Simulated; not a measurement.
# Timings for GeSiF: PBE, CCSDT(Q) and more

GeSiF has 3 atoms, and is taken here as neutral and with spin multiplicity 4, which need not be its ground state. A run at the CCSDT(Q)/cc-pVDZ level (59 basis functions) took 61 s, on 1 thread of an Arm Neoverse V2. Every run below took under five minutes.

Neighbour distances: Ge–Si 2.44 Å, Ge–F 1.75 Å. The geometry need not be a minimum. Single points, run with an electronic-structure code. Hardware for each run: 1 thread of an Arm Neoverse V2.

| Method | Basis | Energy (hartree) | Correlation energy (hartree) | Dipole (D) | Wall time | Notes |
| --- | --- | --- | --- | --- | --- | --- |
| BLYP | cc-pVDZ (59 functions) | −2466.30692 | – | – | 4.2 s | unrestricted |
| PBE | cc-pVDZ (59 functions) | −2465.69874 | – | – | 4.2 s | unrestricted |
| r²SCAN | cc-pVDZ (59 functions) | −2466.16846 | – | 1.55 | 14 s | unrestricted; also forces |
| HF | cc-pVDZ (59 functions) | −2463.66619 | – | – | 2.8 s | unrestricted |
| B3LYP | cc-pVDZ (59 functions) | −2466.30830 | – | – | 2.9 s | unrestricted |
| r²SCANh | cc-pVDZ (59 functions) | −2466.15233 | – | – | 7.5 s | unrestricted |
| ωB97M-V | cc-pVDZ (59 functions) | −2466.08755 | – | 1.69 | 17 s | unrestricted; also forces |
| B2PLYP | cc-pVDZ (59 functions) | −2465.63359 | – | – | 4.4 s | 20 frozen orbitals; unrestricted |
| MP2 | 6-31G* (69 functions) | −2463.68688 | −0.29694 | – | 4.0 s | 20 frozen orbitals; unrestricted; also forces |
| RPA@PBE | cc-pVDZ (59 functions) | −2464.15042 | −0.52750 | – | 8.5 s | 20 frozen orbitals; unrestricted |
| SC-NEVPT2(15,9) | STO-3G (32 functions) | −2435.30407 | – | – | 1.6 s | restricted open-shell |
| CCSD(T) | cc-pVDZ (59 functions) | −2464.01875 | −0.35256 | – | 14 s | 20 frozen orbitals; unrestricted; also forces |
| CCSDT(Q) | cc-pVDZ (59 functions) | −2464.02155 | −0.35535 | – | 61 s | 20 frozen orbitals; unrestricted |

No ratio to PBE/cc-pVDZ is drawn for the higher levels, because of different settings or searches for a lower state. CCSDT(Q)/cc-pVDZ lies 2.80 millihartree below CCSD(T)/cc-pVDZ.

The CCSDT(Q)/cc-pVDZ run was launched with `dft run in.yaml --threads 1 --pin off --events-out ev --progress --plain --max-ram 2393MiB`.

Times are wall-clock times, each measured once on a host shared with other jobs, which makes it rough. The times of the program are those of a development build of December 2026. Unless noted, its times include a search for a lower state from other starts. The results hold for the settings shown, and need not be converged.
